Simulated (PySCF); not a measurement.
# How long does PBE0 take for C4H3FSe2?

C4H3FSe2 (SMILES C=C1[Se]C=C(F)[Se]1) has 10 atoms, and is taken here as neutral and with spin multiplicity 1. An NMR calculation at the PBE0/pcSseg-1 level (182 basis functions) took 29 s in PySCF, on 1 thread of an Arm Neoverse V2. Every run below took under a minute.

Neighbour distances: C–Se 1.88 to 1.92 Å, C–F 1.34 Å, C–C 1.33 Å, C–H 1.08 Å. NMR calculations, run with PySCF 2.14.0 (with in-house routines). Settings: pcSseg-1 (182 functions); density fitting. Hardware for each run: 1 thread of an Arm Neoverse V2.

| Method | Mean C shielding (ppm) | Mean H shielding (ppm) | HOMO–LUMO gap (eV) | Wall time | Notes |
| --- | --- | --- | --- | --- | --- |
| B97-D | 51.2 | 25.98 | 2.72 | 15 s | continuum solvent, dimethylsulfoxide |
| PBE0 | 51.8 | 25.98 | 4.48 | 29 s | also field gradients, a triplet excitation and fields on a grid |

No cost ratio is given, since the runs differ in settings.

Each time is the wall time of a single run on a host shared with other jobs, which makes it rough. The results hold for the settings shown, and need not be converged.
